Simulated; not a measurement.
# Timings for GeSiH4SClF: LDA, CCSD(T) and more

GeSiH4SClF (SMILES F[SiH](Cl)[GeH2][SH]) has 9 atoms, and is taken here as neutral and with spin multiplicity 1. A run at the CCSD(T)/def2-TZVPP level (261 basis functions) finished in 5.7 min, on 4 threads of an Arm Neoverse V1. Every run below took under ten minutes.

Neighbour distances include: Ge–S 2.23 Å, Ge–Si 2.38 Å, Si–Cl 2.05 Å, Si–F 1.60 Å. Single points, computed with an electronic-structure code. Each one ran with 4 threads of an Arm Neoverse V1.

| Method | Basis | Energy (hartree) | Correlation energy (hartree) | HOMO–LUMO gap (eV) | Dipole (D) | Wall time | Notes |
| --- | --- | --- | --- | --- | --- | --- | --- |
| LDA | def2-TZVPP (261 functions) | −3319.53407 | – | 4.29 | – | 1.9 s |  |
| BLYP-D4 | def2-TZVPP (261 functions) | −3327.41695 | – | 4.44 | – | 3.2 s |  |
| B97M-V | def2-TZVPP (261 functions) | −3326.65059 | – | 5.03 | – | 15 s |  |
| r²SCAN-D4 | def2-TZVPP (261 functions) | −3327.23726 | – | 4.95 | 0.49 | 8.0 s | also forces |
| HSE06-D4 | def2-TZVPP (261 functions) | −3326.57926 | – | 5.70 | – | 6.5 s |  |
| PBE0-D4 | def2-TZVPP (261 functions) | −3326.60497 | – | 6.47 | – | 6.0 s |  |
| r²SCANh-D4 | def2-TZVPP (261 functions) | −3327.21953 | – | 5.69 | – | 9.5 s |  |
| B2PLYP | def2-TZVPP (261 functions) | −3326.56617 | – | – | – | 9.0 s | 25 frozen orbitals |
| MP2 | def2-QZVPP (476 functions) | −3324.73608 | −1.32365 | – | – | 34 s | 25 frozen orbitals |
| RPA@PBE | def2-TZVPP (261 functions) | −3324.85584 | −1.60791 | – | – | 7.5 s | 25 frozen orbitals |
| CCSD(T) | def2-TZVPP (261 functions) | −3324.41246 | −1.08008 | – | – | 5.7 min | 25 frozen orbitals |

On like hardware and at like settings, B2PLYP/def2-TZVPP took about 4.8 times as long as LDA/def2-TZVPP, RPA@PBE/def2-TZVPP about 4.0 times and CCSD(T)/def2-TZVPP about 180 times. No ratio to LDA/def2-TZVPP is drawn for r²SCAN-D4/def2-TZVPP or MP2/def2-QZVPP, since the runs differ in settings.

The CCSD(T)/def2-TZVPP run was launched with `dft run in.yaml --threads 4 --pin off --events-out ev --progress --plain --max-ram 10444MiB`.

Times are wall-clock times, each measured once on a shared host, where other jobs can slow it. The times of the program are those of a development build of December 2026. Unless noted, its times include a search for a lower state from other starts. The results hold for the settings shown, and need not be converged.
